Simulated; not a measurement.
# Zn47SiO48: results and run times by method

The system is a supercell of composition Zn47SiO48 with a charge of +2 per cell. A run at the HSE06 level (96 atoms, 1×1×1 shifted k mesh) took 36 s, on one NVIDIA GB200 GPU and 8 threads of an Arm Neoverse V2. Every run below took under a minute.

Cell: 96 atoms, edges of 9.690, 11.189 and 10.429 Å, angles of 90°, 11.78 Å³ per atom. Single points with forces, populations and analysis of states, run with an electronic-structure code. Settings: a 1×1×1 shifted k mesh; no spin polarisation; symmetry off. Each one ran with one NVIDIA GB200 GPU and 8 threads of an Arm Neoverse V2.

| Method | Basis | Gap (eV) | Largest force (eV/Å) | Wall time |
| --- | --- | --- | --- | --- |
| r²SCAN | PAW, 500 eV | 2.15 | 0.346 | 4.9 s |
| HSE06 | PAW, 420 eV | 3.41 | 0.506 | 36 s |

No cost ratio is given, since the runs differ in settings.

The HSE06 run was launched with `dft run in.yaml --threads 8 --pin off --max-ram 118750MiB --runs-dir r --events-out ev --progress --plain --backend cuda --devices 0, --max-vram 170GiB`.

Each time is the wall time of a single run on a shared host, where other jobs can slow it. Other jobs may have used the GPU too. The times of the program are those of a development build of December 2026. Gaps lie between the cell's highest filled and lowest empty level on the k mesh. The results hold for the settings shown, and need not be converged.
